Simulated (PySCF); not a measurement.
# C5H13BGe at 2 levels of theory: results, times and hardware

C5H13BGe (SMILES [BH2][GeH]1[CH2]CCC[CH2]1) has 20 atoms, and is taken here as neutral and with spin multiplicity 1. An NMR calculation at the PBE0/pcSseg-1 level (208 basis functions) needed 63 s in PySCF, on 1 thread of an Intel Xeon at 2.7 GHz.

Neighbour distances include: Ge–C 1.97 to 1.98 Å, B–Ge 2.05 Å, C–C 1.53 Å, Ge–H 1.55 Å. NMR calculations, run with PySCF 2.14.0 (with in-house routines). Settings: pcSseg-1 (208 functions); density fitting. Each run used 1 thread of an Intel Xeon at 2.7 GHz.

| Method | Mean C shielding (ppm) | Mean H shielding (ppm) | HOMO–LUMO gap (eV) | Wall time | Notes |
| --- | --- | --- | --- | --- | --- |
| KT2 | 158.1 | 28.05 | 3.27 | 72 s |  |
| PBE0 | 162.1 | 28.28 | 5.26 | 63 s | continuum solvent, chloroform |

No cost ratio is given, since the runs differ in settings.

Each time is the wall time of a single run on a shared host, where other jobs can slow it. Results belong to these settings; their convergence is not shown here.
